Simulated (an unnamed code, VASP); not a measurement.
CdSnSb2: results and run times by method

The system is a crystal of composition CdSnSb2. A run at the HSE06 level (4 atoms, 4×4×2 k mesh) needed 35 s in the unnamed code, on 4 threads of an Arm Neoverse V1.

Cell: 4 atoms, space group P-4m2, edges of 4.618, 4.618 and 6.560 Å, angles of 90°, 34.98 Å³ per atom. Single points with forces and stress, run with the unnamed code. Settings: no spin polarisation.

Method  Basis        k mesh  Gap (eV)  Pressure (GPa)  Largest force (eV/Å)  Wall time  Hardware                    Notes
PBE     PAW, 420 eV  6×6×4   none      1.3             0.073                 9.3 s      2 threads, Arm Neoverse V1  also bands on a path
r²SCAN  PAW, 500 eV  4×4×4   none      0.2             0.017                 5.9 s      4 threads, Arm Neoverse V1
HSE06   PAW, 420 eV  4×4×2   none      0.2             0.093                 35 s       4 threads, Arm Neoverse V1

No ratio to PBE is drawn for r²SCAN or HSE06, since the runs differ in hardware and settings.

The starting cell is the same as above. Relaxation of cell and atoms, computed with VASP 6.6.1. Settings: plane waves to 500 eV with PAW (Cd, Sb, Sn_d); a 4×4×2 k mesh; no spin polarisation. HSE06 result: relaxed volume 34.83 Å³/atom, no gap.

HSE06 includes a first relaxation with PBE.

The HSE06 (unnamed code) run was launched with:
    dft run input.yaml --threads 4 --pin off --max-ram 3686MiB --backend cpu --events-out ev --progress --plain --runs-dir out

Each time is the wall time of a single run on a host shared with other jobs, which makes it rough. The unnamed code was a development build of December 2026, and later builds may differ in speed. The 4×4×2 mesh is coarse, and a denser one would cost more. The results hold for the settings shown, and need not be converged.
